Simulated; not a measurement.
# Na4H4 at 10 levels of theory: results, times and hardware

Na4H4 has 8 atoms, and is taken here as neutral and with spin multiplicity 3, which need not be its ground state. A run at the RPA@PBE/def2-TZVP level (152 basis functions) took 4.2 s, on 4 threads of an Arm Neoverse V2, building on an earlier run.

Neighbour distances: Na–Na 3.07 to 3.35 Å, Na–H 2.07 to 2.35 Å, H–H 0.76 Å. No bond of normal length joins Na4H2 and H2, which come within 2.75 Å. Single points, computed with an electronic-structure code. Settings: unrestricted; no search from other starts. Each one ran with 4 threads of an Arm Neoverse V2.

| Method | Basis | Energy (hartree) | Correlation energy (hartree) | Wall time | Notes |
| --- | --- | --- | --- | --- | --- |
| LDA | def2-TZVP (152 functions) | −648.06085 | – | 1.3 s | started from an earlier run |
| PBE-D4 | def2-TZVP (152 functions) | −651.04053 | – | 2.5 s | started from an earlier run |
| r²SCAN-D4 | def2-TZVP (152 functions) | −651.38505 | – | 6.0 s | started from an earlier run |
| HF | STO-3G (40 functions) | −641.13072 | – | 0.10 s |  |
| BHLYP-D4 | def2-TZVP (152 functions) | −651.47614 | – | 3.7 s | started from an earlier run |
| LC-ωPBE | def2-TZVP (152 functions) | −651.24690 | – | 4.3 s | started from an earlier run |
| PBE0-D4 | def2-TZVP (152 functions) | −651.10122 | – | 3.4 s | started from an earlier run |
| PBE-QIDH | def2-TZVP (152 functions) | −650.94181 | – | 4.2 s | 4 frozen orbitals; started from an earlier run |
| MP2 | def2-TZVP (152 functions) | −650.42459 | −0.73535 | 1.8 s | 4 frozen orbitals; started from an earlier run |
| RPA@PBE | def2-TZVP (152 functions) | −650.85652 | −1.19848 | 4.2 s | 4 frozen orbitals; started from an earlier run |

No ratio to PBE-D4/def2-TZVP is drawn for the higher levels, because of a start from an earlier run.

The RPA@PBE/def2-TZVP run was launched with `dft run in.yaml --threads 4 --pin off --events-out ev --progress --plain --max-ram 3916MiB`.

Each time is the wall time of a single run on a host shared with other jobs, which makes it rough. The times of the program are those of a development build of December 2026. Results belong to these settings; their convergence is not shown here.
